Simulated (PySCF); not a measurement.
# The cost of calculations on C2H2BrN3

C2H2BrN3 (SMILES Brc1ncn[nH]1) has 8 atoms, and is taken here as neutral and with spin multiplicity 1. An NMR calculation at the PBE0/pcSseg-1 level (136 basis functions) finished in 10 s in PySCF, on 1 thread of an Arm Neoverse V2.

Neighbour distances include: C–Br 1.85 Å, N–N 1.34 Å, C–N 1.31 to 1.35 Å, N–H 1.01 Å. NMR calculations, run with PySCF 2.14.0 (with in-house routines). Settings: pcSseg-1 (136 functions); density fitting. Each one ran with 1 thread of an Arm Neoverse V2.

| Method | Mean C shielding (ppm) | Mean H shielding (ppm) | HOMO–LUMO gap (eV) | Wall time |
| --- | --- | --- | --- | --- |
| KT2 | 44.9 | 22.84 | 5.28 | 14 s |
| PBE0 | 34.4 | 22.74 | 7.48 | 10 s |

At the same numerical settings on the same kind of machine, PBE0 took about 0.74 times as long as KT2. A ratio under one can come from fewer iterations or a quieter host.

Each time is the wall time of a single run on a shared host, where other jobs can slow it. Results belong to these settings; their convergence is not shown here.
